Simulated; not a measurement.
# What PBE and r²SCAN cost for PdTl2

The system is a periodic cell of composition PdTl2. A relaxation of cell and atoms at the r²SCAN level (6 atoms, 8×8×8 k mesh) needed 2.1 min, on 4 threads of an Arm Neoverse V1.

Starting cell: 6 atoms, edges of 5.613, 5.613 and 5.836 Å, angles of 120.8°, 120.8° and 74.8°, 22.61 Å³ per atom. Relaxations of cell and atoms, computed with an electronic-structure code. Settings: an 8×8×8 k mesh; no spin polarisation.

| Method | Basis | Relaxed volume (Å³/atom) | Gap (eV) | Wall time | Hardware | Notes |
| --- | --- | --- | --- | --- | --- | --- |
| PBE | PAW, 420 eV | 23.32 | none | 2.5 min | 1 thread, Intel Xeon 6975P-C (Granite Rapids) | also fields on a grid |
| r²SCAN | PAW, 500 eV | 22.49 | none | 2.1 min | 4 threads, Arm Neoverse V1 |  |

No ratio is drawn from the two times, since the runs differ in hardware and settings.

The r²SCAN run was launched with `dft run input.yaml --threads 4 --pin off --max-ram 8192MiB --backend cpu --events-out ev --progress --plain --runs-dir out`.

Times are wall-clock times, each measured once on a host shared with other jobs, which makes it rough. The times of the program are those of a development build of December 2026. The results hold for the settings shown, and need not be converged.
